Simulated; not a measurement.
CsSrBr3: results and run times by method

The system is a crystal of composition CsSrBr3. A relaxation of cell and atoms at the r²SCAN+rVV10 level (10 atoms, 6×6×2 k mesh) finished in 72 s, on 4 threads of an AMD EPYC 9R45 (Zen 5).

Starting cell: 10 atoms, space group Cmcm, edges of 7.760, 7.760 and 11.389 Å, angles of 90°, 90° and 146.4°, 37.98 Å³ per atom. Relaxation of cell and atoms, computed with an electronic-structure code. Settings: plane waves to 500 eV with PAW; a 6×6×2 k mesh; no spin polarisation. r²SCAN+rVV10 took 72 s on 4 threads of an AMD EPYC 9R45 (Zen 5). Result: relaxed volume 37.98 Å³/atom, gap 5.19 eV.

Starting cell: 10 atoms, edges of 4.554, 11.548 and 7.887 Å, angles of 90°, 106.8° and 90°, 39.72 Å³ per atom. Relaxation of cell and atoms, computed with an electronic-structure code. Settings: plane waves to 420 eV with PAW; a 6×2×4 k mesh; no spin polarisation. PBE took 9.0 min on 1 thread of an Arm Neoverse V1. Result: relaxed volume 41.22 Å³/atom, gap 4.40 eV.

The r²SCAN+rVV10 run was launched with:
    dft run input.yaml --threads 4 --pin off --max-ram 4608MiB --backend cpu --events-out ev --progress --plain --runs-dir out

Each time is the wall time of a single run on a host shared with other jobs, which makes it rough. The program was a development build of December 2026, and later builds may differ in speed. Gaps are read on the k mesh, which can miss the band edges. Results belong to these settings; their convergence is not shown here.
